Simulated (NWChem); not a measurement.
# How long does MP2 take for B2PH6?

B2PH6 (SMILES BP[BH3-]) has 9 atoms, and is taken here with a charge of −1 and with spin multiplicity 1. A run at the MP2/6-31G** level (76 basis functions) finished in 42 s in NWChem, on 1 thread of an AMD EPYC 7R43 (Zen 3).

Neighbour distances: B–P 1.81 to 2.02 Å, P–H 1.39 Å, B–H 1.18 to 1.21 Å. Single points with forces, run with NWChem 7.3.0.
- r²SCAN (6-311G**): 46 s on 1 thread of an AMD EPYC 7R43 (Zen 3); energy −394.63102 hartree
- HF (def2-SVPD, 112 functions): 29 s on 1 thread of an Intel Xeon Platinum 8488C (Sapphire Rapids); energy −393.44423 hartree
- B3LYP (6-31G*, 61 functions; Cartesian functions): 41 s on 1 thread of an AMD EPYC 7R43 (Zen 3); energy −394.68335 hartree
- PBE0 (def2-SVP, 76 functions): 29 s on 1 thread of an Intel Xeon Platinum 8488C (Sapphire Rapids); energy −394.31781 hartree
- MP2 (6-31G**, 76 functions; 7 frozen orbitals): 42 s on 1 thread of an AMD EPYC 7R43 (Zen 3); energy −393.88807 hartree, correlation energy −0.32319 hartree

No ratio to r²SCAN/6-311G** is drawn for B3LYP/6-31G*, PBE0/def2-SVP or MP2/6-31G**, since the runs differ in hardware or settings.

The MP2/6-31G** run was launched with `python run.py`.

Each time is the wall time of a single run on a host shared with other jobs, which makes it rough. Results belong to these settings; their convergence is not shown here.
